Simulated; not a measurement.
# Timings for In2SbN3: PBE and r²SCAN

The system is a crystal of composition In2SbN3. A run at the r²SCAN level (6 atoms, 6×10×6 k mesh) finished in 98 s, on 1 thread of an Arm Neoverse V2. Every run below took under five minutes.

Starting cell: 6 atoms, space group Pm, edges of 6.466, 3.189 and 7.429 Å, angles of 90°, 110.9° and 90°, 23.86 Å³ per atom. Relaxation of cell and atoms, run with an electronic-structure code. Settings: plane waves to 420 eV with PAW; a 6×10×6 k mesh; no spin polarisation. PBE took 3.1 min on 4 threads of an Arm Neoverse V2. Result: relaxed volume 23.90 Å³/atom, no gap.

Another cell: 6 atoms, space group Pm, edges of 6.488, 3.219 and 7.412 Å, angles of 90°, 112.1° and 90°, 23.90 Å³ per atom. Single point with forces and stress, run with an electronic-structure code. Settings: plane waves to 500 eV with PAW; a 6×10×6 k mesh; no spin polarisation. r²SCAN took 98 s on 1 thread of an Arm Neoverse V2. Result: no gap, pressure −2.3 GPa, largest force 1.219 eV/Å.

The forces show that the atoms are well away from equilibrium.

The r²SCAN run was launched with `dft run input.yaml --threads 1 --pin off --max-ram 2560MiB --backend cpu --events-out ev --progress --plain --runs-dir out`.

Each time is the wall time of a single run on a shared host, where other jobs can slow it. The program was a development build of December 2026, and later builds may differ in speed. The results hold for the settings shown, and need not be converged.
